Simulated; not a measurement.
# GeSiHO: results and run times by method

GeSiHO has 4 atoms, and is taken here as neutral and with spin multiplicity 4, which need not be its ground state. A run at the CCSDT(Q)/cc-pVTZ level (121 basis functions) took 99 s, on one NVIDIA H100 GPU and 2 threads of an AMD EPYC 7R13 (Zen 3). Every run below took under five minutes.

Neighbour distances: Ge–O 1.78 Å, Si–O 1.64 Å, Ge–H 1.56 Å. Single points, computed with an electronic-structure code.

| Method | Basis | Energy (hartree) | Correlation energy (hartree) | Wall time | Hardware | Notes |
| --- | --- | --- | --- | --- | --- | --- |
| LDA | cc-pVTZ (121 functions) | −2437.43995 | – | 4.3 s | 1 × NVIDIA H100 + 2 threads, AMD EPYC 7R13 (Zen 3) | unrestricted |
| PBE | cc-pVTZ (121 functions) | −2441.75483 | – | 11 s | 1 × NVIDIA H100 + 2 threads, AMD EPYC 7R13 (Zen 3) | unrestricted |
| r²SCAN | cc-pVTZ (121 functions) | −2442.22377 | – | 6.5 s | 1 × NVIDIA H100 + 2 threads, AMD EPYC 7R13 (Zen 3) | unrestricted |
| HF | cc-pVTZ (121 functions) | −2439.76320 | – | 15 s | 1 thread, AMD EPYC 7R13 (Zen 3) | unrestricted |
| B3LYP | cc-pVTZ (121 functions) | −2442.35941 | – | 4.6 s | 1 × NVIDIA H100 + 2 threads, AMD EPYC 7R13 (Zen 3) | unrestricted |
| PBE0 | cc-pVTZ (121 functions) | −2441.82858 | – | 7.0 s | 1 × NVIDIA H100 + 2 threads, AMD EPYC 7R13 (Zen 3) | unrestricted |
| ωB97M-V | cc-pVTZ (121 functions) | −2442.13911 | – | 6.5 s | 1 × NVIDIA H100 + 2 threads, AMD EPYC 7R13 (Zen 3) | unrestricted |
| B2PLYP | cc-pVTZ (121 functions) | −2441.71753 | – | 8.0 s | 1 × NVIDIA H100 + 2 threads, AMD EPYC 7R13 (Zen 3) | 20 frozen orbitals; unrestricted |
| MP2 | cc-pVDZ (64 functions) | −2439.94631 | −0.31008 | 0.88 s | 1 thread, AMD EPYC 7R43 (Zen 3) | 20 frozen orbitals; restricted open-shell; no search from other starts |
| RPA@PBE | cc-pVTZ (121 functions) | −2440.37970 | −0.68247 | 11 s | 1 × NVIDIA H100 + 2 threads, AMD EPYC 7R13 (Zen 3) | 20 frozen orbitals; unrestricted |
| CCSD(T) | cc-pVTZ (121 functions) | −2440.18933 | −0.42609 | 12 s | 1 × NVIDIA H100 + 2 threads, AMD EPYC 7R13 (Zen 3) | 20 frozen orbitals; unrestricted |
| CCSDT(Q) | cc-pVTZ (121 functions) | −2440.19148 | −0.42824 | 99 s | 1 × NVIDIA H100 + 2 threads, AMD EPYC 7R13 (Zen 3) | 20 frozen orbitals; unrestricted |

No ratio to PBE/cc-pVTZ is drawn for the higher levels, because of different hardware or settings or searches for a lower state. CCSDT(Q)/cc-pVTZ lies 2.15 millihartree below CCSD(T)/cc-pVTZ.

The CCSDT(Q)/cc-pVTZ run was launched with `dft run in.yaml --threads 2 --pin off --events-out ev --progress --plain --max-ram 24576MiB --backend cuda --devices 0, --max-vram 18GiB`.

Times are wall-clock times, each measured once on a shared host, where other jobs can slow it. Other jobs may have used the GPU too. The times of the program are those of a development build of December 2026. Unless noted, its times include a search for a lower state from other starts. Results belong to these settings; their convergence is not shown here.
